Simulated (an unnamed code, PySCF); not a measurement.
# The cost of calculations on C3H11NSi2

C3H11NSi2 (SMILES [SiH3]N([SiH3])C1CC1) has 17 atoms, and is taken here as neutral and with spin multiplicity 1. A TDDFT calculation at the PBE0/def2-SVPD level (216 basis functions) finished in PySCF.

Neighbour distances include: Si–N 1.74 Å, C–N 1.43 Å, C–C 1.50 Å, Si–H 1.46 to 1.47 Å. Single points, computed with the unnamed code. Hardware for each run: 4 threads of an Arm Neoverse V1.

| Method | Basis | Energy (hartree) | Wall time | Notes |
| --- | --- | --- | --- | --- |
| r²SCAN-D4 | def2-SVP (147 functions) | −754.18969 | 2.2 s | no search from other starts |
| HF | STO-3G (49 functions) | −743.56923 | 0.20 s |  |

No cost ratio is given, since the runs differ in settings.

Another geometry was used too. Neighbour distances include: Si–N 1.74 Å, C–N 1.43 Å, C–C 1.49 to 1.50 Å, Si–H 1.46 to 1.47 Å. TDDFT calculation with polarisability and fields on a grid, run with PySCF 2.14.0 (with in-house routines). Settings: def2-SVPD (216 functions); density fitting; PBE0 (6 singlets and 2 triplets). Result: lowest singlet excitation 5.73 eV, HOMO–LUMO gap 7.04 eV.

The r²SCAN-D4/def2-SVP run was launched with `dft run input.yaml --threads 4 --pin off --max-ram 7830MiB --events-out events.jsonl --progress --plain --runs-dir runs`.

Times are wall-clock times, each measured once on a shared host, where other jobs can slow it. The times of the unnamed code are those of a development build of December 2026. Unless noted, its times include a search for a lower state from other starts. Results belong to these settings; their convergence is not shown here.
